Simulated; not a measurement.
GaSiHOCl at 2 levels of theory: results, times and hardware

GaSiHOCl has 5 atoms, and is taken here with a charge of +1 and with spin multiplicity 1. A run at the r²SCAN-D4/def2-SVP level (87 basis functions) needed 1.5 s, on 2 threads of an Intel Xeon Platinum 8259CL (Cascade Lake).

Neighbour distances: Ga–Cl 2.65 Å, Si–Cl 2.08 Å, Si–O 1.67 Å, O–H 0.96 Å. Single points, computed with an electronic-structure code. Each one ran with 2 threads of an Intel Xeon Platinum 8259CL (Cascade Lake).

Method     Basis                    Energy (hartree)  HOMO–LUMO gap (eV)  Wall time  Notes
r²SCAN-D4  def2-SVP (87 functions)  −2749.56015       3.72                1.5 s      no search from other starts
HF         STO-3G (42 functions)    −2715.36907       –                   2.3 s

No ratio is drawn from the two times, since the runs differ in settings.

The r²SCAN-D4/def2-SVP run was launched with:
    dft run input.yaml --threads 2 --pin off --max-ram 4350MiB --events-out events.jsonl --progress --plain --runs-dir runs

Times are wall-clock times, each measured once on a shared host, where other jobs can slow it. The times of the program are those of a development build of December 2026. Unless noted, its times include a search for a lower state from other starts. The results hold for the settings shown, and need not be converged.
